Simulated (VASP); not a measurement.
# GaSb: convergence, elastic tensor

GaSb, F-43m (no. 216), 2 atoms in the cell. PBE, elastic tensor by finite differences; PAW potentials Sb, Ga_d (PBE set). VASP 6.6.1.

Wanted: bulk modulus within 1.5 %; shear modulus within 3 %; lowest eigenvalue of the elastic tensor within 5 %.

Geometry: relaxed with this functional.

POSCAR:
```
GaSb
1.0
    0.0000000000      3.1085691529      3.1085691529
    3.1085691529      0.0000000000      3.1085691529
    3.1085691529      3.1085691529      0.0000000000
Sb Ga
1 1
Direct
    0.7500000000      0.7500000000      0.7500000000
    0.0000000000      0.0000000000      0.0000000000
```

The series start from Plane-wave cutoff (eV): 430; k mesh: 6x6x6; SCF threshold (eV): 1e-7; Displacements: NFREE 2, POTIM 0.015. Each series keeps the choices made before it, and each single choice may use up half of a tolerance.

On the elastic constants: by a convention, VASP's IBRION = 6 tables leave the cell's pressure out of the nine constants of the upper-left block (C11, C12, …, C33), while the moduli follow from the slopes of stress against strain, which include it. A cell that was relaxed at other settings is under some stress, which a low cutoff or a coarse mesh can make large. So each run's own pressure, from the first "in kB" line of its OUTCAR, was added to those nine before the moduli below were worked out. For the runs in the tables it lies between −1.1 and 0.35 GPa (negative under tension).

## Plane-wave cutoff (eV)

| Plane-wave cutoff (eV) | Bulk modulus (GPa) | Shear modulus (GPa) | Lowest eigenvalue of the elastic tensor (GPa) | Time (s) |
|---|---|---|---|---|
| 280 | 50.04 | 26.87 | 31.08 | 88 |
| 340 | 44.19 | 22.94 | 27.42 | 136 |
| 430 | 45.48 | 23.79 | 28.28 | 206 |
| 510 | 45.04 | 23.44 | 27.9 | 158 |
| 630 (reference) | 44.88 | 23.31 | 27.71 | 239 |

Chosen: 510, the loosest value from which every tighter one stays within half of the tolerance.

## k mesh

| k mesh | Bulk modulus (GPa) | Shear modulus (GPa) | Lowest eigenvalue of the elastic tensor (GPa) | Time (s) |
|---|---|---|---|---|
| 6x6x6 | 45.04 | 23.44 | 27.9 | 158 |
| 8x8x8 | 44.7 | 27.05 | 33.37 | 318 |
| 10x10x10 (reference) | 44.59 | 28.18 | 35.08 | 467 |

Chosen: 10x10x10; the next looser run is off by more than half of the tolerance, so convergence isn't shown beyond this value.

## SCF threshold (eV)

| SCF threshold (eV) | Bulk modulus (GPa) | Shear modulus (GPa) | Lowest eigenvalue of the elastic tensor (GPa) | Time (s) |
|---|---|---|---|---|
| 0.001 | 87.15 | 33.3 | 40.8 | 284 |
| 0.0001 | 52.21 | 30.54 | 38.83 | 316 |
| 1e-5 | 42.13 | 29.51 | 36.73 | 331 |
| 1e-7 (reference) | 44.59 | 28.18 | 35.08 | 467 |

Chosen: 1e-7; the next looser run is off by more than half of the tolerance, so convergence isn't shown beyond this value.

## Displacements

| Displacements | Bulk modulus (GPa) | Shear modulus (GPa) | Lowest eigenvalue of the elastic tensor (GPa) | Time (s) |
|---|---|---|---|---|
| NFREE 2, POTIM 0.015 | 44.59 | 28.18 | 35.08 | 467 |
| NFREE 4 | 44.64 | 28.02 | 34.8 | 907 |
| NFREE 1 | 43.39 | 28.68 | 35.23 | 257 |
| POTIM 0.005 | crashed | crashed | crashed | 130 |
| POTIM 0.03 | 44.69 | 28.75 | 35.99 | 518 |

Chosen: NFREE 2, POTIM 0.015; no other choice that stays within half of the tolerance saves 30 % of the time.

VASP's message at the runs that stop: IBZKPT: not all point group operations associated with the symmetry operators of the crystalline lattice are members of the point group of the reciprocal lattice.

## All choices together

| Input | Bulk modulus (GPa) | Shear modulus (GPa) | Lowest eigenvalue of the elastic tensor (GPa) | Time (s) |
|---|---|---|---|---|
| program defaults, KSPACING-like mesh of 0.5 per A (naive) | 53.34 | 24.55 | 27.8 | 19 |
| chosen settings | 44.59 | 28.18 | 35.08 | 467 |
| reference settings throughout | 44.42 | 28.07 | 34.92 | 744 |

The chosen settings stay within the tolerance of the reference run, but the reference itself isn't shown to be converged in: k mesh, SCF threshold (eV).

## The input

INCAR:
```
ALGO     = Normal         # electronic algorithm
EDIFF    = 1E-7           # SCF threshold, eV
ENCUT    = 510            # plane-wave cutoff, eV
GGA      = PE             # functional
IBRION   = 6              # ionic algorithm
ISIF     = 3              # what is computed and relaxed
ISMEAR   = 0              # smearing method
KPAR     = 2            
LASPH    = T              # aspherical terms in the spheres
LCHARG   = F              # write CHGCAR
LREAL    = F              # projectors in reciprocal space
LWAVE    = F              # write WAVECAR
NELM     = 120            # most SCF steps
NFREE    = 2            
NSW      = 1              # ionic steps
POTIM    = 0.015          # step
PREC     = Accurate       # precision mode
SIGMA    = 0.02           # smearing width, eV
```

KPOINTS:
```
Automatic mesh
0
Gamma
  10 10 10
  0 0 0
```

Commands:
```
cat potpaw_PBE.64/Sb/POTCAR potpaw_PBE.64/Ga_d/POTCAR > POTCAR
mpirun -np 2 vasp_std > vasp.out
```

Limits: this mesh shows no band gap under this functional, though the smearing is one for insulators.

The chosen input took VASP 6.6.1 467 s on 2 cores (Intel Xeon Platinum 8259CL @ 2.50GHz (Skylake/Cascade Lake)), a shared host.

## An input that fails: cutoff far too low

It runs to its end, but against the unchanged starting input it is off by 524 % in the bulk modulus, 567 % in the shear modulus, 472 % in the lowest eigenvalue of the elastic tensor.

Changes against the starting input:
```
- ENCUT = 430
+ ENCUT = 170
```
